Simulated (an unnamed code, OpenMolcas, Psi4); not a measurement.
# How long does CCSD(T) take for C2HF3O2?

C2HF3O2 (SMILES O=C(O)C(F)(F)F) has 8 atoms, and is taken here as neutral and with spin multiplicity 3, which need not be its ground state. A run at the CCSD(T)/cc-pVDZ level (103 basis functions) needed 9.1 min in the unnamed code, on 1 thread of an Arm Neoverse V1. Every run below took under ten minutes.

Neighbour distances: C–F 1.32 to 1.33 Å, C–O 1.19 to 1.33 Å, C–C 1.55 Å, O–H 0.97 Å. Single points, computed with the unnamed code. Settings: cc-pVDZ (103 functions); unrestricted. Hardware for each run: 1 thread of an Arm Neoverse V1.

| Method | Energy (hartree) | Correlation energy (hartree) | Wall time | Notes |
| --- | --- | --- | --- | --- |
| SVWN5 | −523.00909 | – | 11 s |  |
| revPBE | −526.47580 | – | 19 s |  |
| r²SCAN | −526.41869 | – | 51 s |  |
| HF | −524.24651 | – | 15 s |  |
| B3LYP | −526.63262 | – | 27 s |  |
| PBE0 | −526.12314 | – | 28 s |  |
| ωB97M-V | −526.51000 | – | 4.0 min |  |
| PBE-QIDH | −525.92293 | – | 41 s | 7 frozen orbitals |
| MP2 | −525.35961 | −1.11310 | 17 s | 7 frozen orbitals |
| RPA@PBE | −525.84175 | −1.69831 | 41 s | 7 frozen orbitals |
| CCSD(T) | −525.42065 | −1.17414 | 9.1 min | 7 frozen orbitals |

No ratio to SVWN5 is drawn for the higher levels, because of different settings or searches for a lower state. MP2 gives 95 % of the correlation energy of CCSD(T).

The geometry is the same as above. Single points, run with Psi4 1.11. Settings: cc-pVDZ (103 functions); unrestricted.

| Method | Energy (hartree) | Correlation energy (hartree) | Dipole (D) | Hardware | Notes |
| --- | --- | --- | --- | --- | --- |
| BLYP | −526.56638 | – | 2.01 | 1 thread, Intel Xeon 6975P-C (Granite Rapids) |  |
| M06-L | −526.58380 | – | 2.28 | 1 thread, Intel Xeon 6975P-C (Granite Rapids) |  |
| HF | −524.24651 | – | 3.01 | 1 thread, AMD EPYC 7R43 (Zen 3) | also forces |
| ωB97M-V | −526.51001 | – | 2.53 | 1 thread, Intel Xeon 6975P-C (Granite Rapids) |  |
| DSD-PBEP86 | −525.73521 | – | – | 1 thread, Intel Xeon Platinum 8559C (Emerald Rapids) | 7 frozen orbitals; density fitting for correlation |
| MP2 | −525.35961 | −1.11310 | – | 1 thread, AMD EPYC 7R43 (Zen 3) | 7 frozen orbitals |
| MP3 | −525.37564 | −1.12913 | – | 1 thread, Intel Xeon Platinum 8559C (Emerald Rapids) | 7 frozen orbitals |

The geometry is the same as above. Single points, run with OpenMolcas 26.06. Settings: cc-pVDZ (103 functions); unrestricted. Each run used 1 thread of an Arm Neoverse V1.

| Method | Energy (hartree) | Dipole (D) |
| --- | --- | --- |
| PBE | −526.12305 | 2.01 |
| r²SCAN | −526.41869 | 2.26 |
| HF | −524.24651 | 3.01 |
| PBE0 | −526.12314 | 2.45 |

The CCSD(T) run was launched with `dft run run.yaml --threads 1 --pin off --max-ram 3480MiB --events-out events.jsonl --progress --plain --runs-dir runs`.

Times are wall-clock times, each measured once on a host shared with other jobs, which makes it rough. The unnamed code was a development build of December 2026, and later builds may differ in speed. Unless noted, its times include a search for a lower state from other starts. The results hold for the settings shown, and need not be converged.
